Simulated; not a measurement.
Timings for GeH3OCl2F: PBE and B3LYP

GeH3OCl2F has 8 atoms, and is taken here as neutral and with spin multiplicity 1. A geometry optimisation at the B3LYP-D4/def2-SVP level (111 basis functions) needed 17 s, on 2 threads of an AMD EPYC 9R45 (Zen 5).

Neighbour distances at the start: Ge–Cl 2.15 to 2.20 Å, Ge–F 1.73 Å, Ge–H 1.53 Å, O–H 0.97 to 0.98 Å. No bond of normal length joins GeHCl2F and H2O, which come within 2.57 Å. Geometry optimisation, run with an electronic-structure code. Settings: def2-SVP (111 functions). B3LYP-D4 took 17 s on 2 threads of an AMD EPYC 9R45 (Zen 5). Result: energy −3173.78227 hartree, dipole 2.23 D.

Neighbour distances at the start: Ge–Cl 2.15 to 2.16 Å, Ge–F 1.75 Å, Ge–H 1.55 Å, O–H 0.98 to 0.99 Å. No bond of normal length joins GeHCl2F and H2O, which come within 1.87 Å. Geometry optimisation, run with an electronic-structure code. Settings: def2-mTZVP (132 functions). PBE took 53 s on 4 threads of an Arm Neoverse V1. Result: energy −3173.62105 hartree, dipole 3.12 D.

The B3LYP-D4/def2-SVP run was launched with:
    dft run input.yaml --threads 2 --pin off --max-ram 3072MiB --backend cpu --events-out ev --progress --plain --runs-dir out

Times are wall-clock times, each measured once on a shared host, where other jobs can slow it. The times of the program are those of a development build of December 2026. Unless noted, its times include a search for a lower state from other starts. Results belong to these settings; their convergence is not shown here.
